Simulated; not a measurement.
What PBE0 and CCSD(T) cost for C2H8KNSn

C2H8KNSn has 13 atoms, and is taken here as neutral and with spin multiplicity 1. A run at the CCSD(T)/def2-SVP level (132 basis functions) finished in 37 s, on 2 threads of an Arm Neoverse V2.

Neighbour distances include: K–Sn 3.39 Å, Sn–N 2.26 Å, Sn–C 2.32 Å, K–N 2.58 Å. Single points, run with an electronic-structure code. Settings: core potential. Each run used 2 threads of an Arm Neoverse V2.

Method   Basis                       Energy (hartree)  Correlation energy (hartree)  HOMO–LUMO gap (eV)  Dipole (D)  Wall time  Notes
PBE0     def2-SVPD (183 functions)   −949.52643        –                             3.30                9.02        8.4 s      also forces
MP2      def2-TZVPP (288 functions)  −948.50244        −1.09109                      –                   –           11 s       12 frozen orbitals
CCSD(T)  def2-SVP (132 functions)    −947.89780        −0.72272                      –                   –           37 s       12 frozen orbitals

No ratio to PBE0/def2-SVPD is drawn for MP2/def2-TZVPP or CCSD(T)/def2-SVP, since the runs differ in settings.

The CCSD(T)/def2-SVP run was launched with:
    dft run input.yaml --threads 2 --pin off --max-ram 4350MiB --events-out events.jsonl --progress --plain --runs-dir runs

Each time is the wall time of a single run on a host shared with other jobs, which makes it rough. The times of the program are those of a development build of December 2026. Unless noted, its times include a search for a lower state from other starts. The results hold for the settings shown, and need not be converged.
